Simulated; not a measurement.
# Timings for NaAl47N47: PBE, HSE06 and more

The system is a supercell of composition NaAl47N47. A run at the HSE06 level (95 atoms, 1×1×1 shifted k mesh) finished in 49 s, on one NVIDIA H100 GPU and 4 threads of an AMD EPYC 7R13 (Zen 3), building on an earlier run. Every run below took under a minute.

Cell: 95 atoms, edges of 10.842, 10.842 and 10.035 Å, angles of 90°, 90° and 120°, 10.75 Å³ per atom. Single points with forces, computed with an electronic-structure code. Settings: spin-polarised; total moment held. Each run used one NVIDIA H100 GPU and 4 threads of an AMD EPYC 7R13 (Zen 3).
- PBE (plane waves to 420 eV with PAW (an earlier set); 2×2×2 shifted mesh; started from an earlier run; also populations, field gradients and analysis of states): 18 s; gap 1.13 eV, largest force 0.028 eV/Å, net moment 1.00 μB
- r²SCAN (plane waves to 500 eV with PAW (an earlier set); 1×1×1 shifted mesh): 5.1 s; gap 1.68 eV, largest force 0.158 eV/Å, net moment 1.00 μB
- HSE06 (plane waves to 420 eV with PAW (an earlier set); 1×1×1 shifted mesh; started from an earlier run; also populations, field gradients and analysis of states): 49 s; gap 2.09 eV, largest force 0.261 eV/Å, net moment 1.00 μB

No ratio to PBE is drawn for r²SCAN or HSE06, since the runs differ in settings.

Times are wall-clock times, each measured once on a shared host, where other jobs can slow it. Other jobs may have used the GPU too. The program was a development build of December 2026, and later builds may differ in speed. With spin, its times can include a search for a lower state. Gaps lie between the cell's highest filled and lowest empty level on the k mesh. The results hold for the settings shown, and need not be converged.
